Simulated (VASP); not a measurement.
# Be17Ti2: results and run times by method

The system is a crystal of composition Be17Ti2. A run at the r²SCAN level (19 atoms, 6×6×6 k mesh) took 23 min in VASP, with 1 MPI rank on an AMD EPYC 7R43 (Zen 3).

Cell: 19 atoms, space group R-3m, edges of 5.548 Å, angles of 82.9°, 8.80 Å³ per atom. Single points with forces and stress, computed with VASP 6.6.1. Settings: no spin polarisation.
- PBE (plane waves to 600 eV with PAW (Be, Ti_sv); 3×3×3 mesh): 65 s with 1 MPI rank on an Intel Xeon Platinum 8375C (Ice Lake); no gap, pressure −0.2 GPa, largest force 0.078 eV/Å
- r²SCAN (plane waves to 520 eV with PAW (Be, Ti_sv); 6×6×6 mesh; also field gradients): 23 min with 1 MPI rank on an AMD EPYC 7R43 (Zen 3); no gap, pressure −0.2 GPa, largest force 0.042 eV/Å

No ratio is drawn from the two times, since the runs differ in hardware and settings. The time of r²SCAN includes a first step with PBE, which took 6.2 min.

Each step of the r²SCAN run was launched with `mpirun -np 1 vasp_std > vasp.out`.

Times are wall-clock times, each measured once on a shared host, where other jobs can slow it. The results hold for the settings shown, and need not be converged.
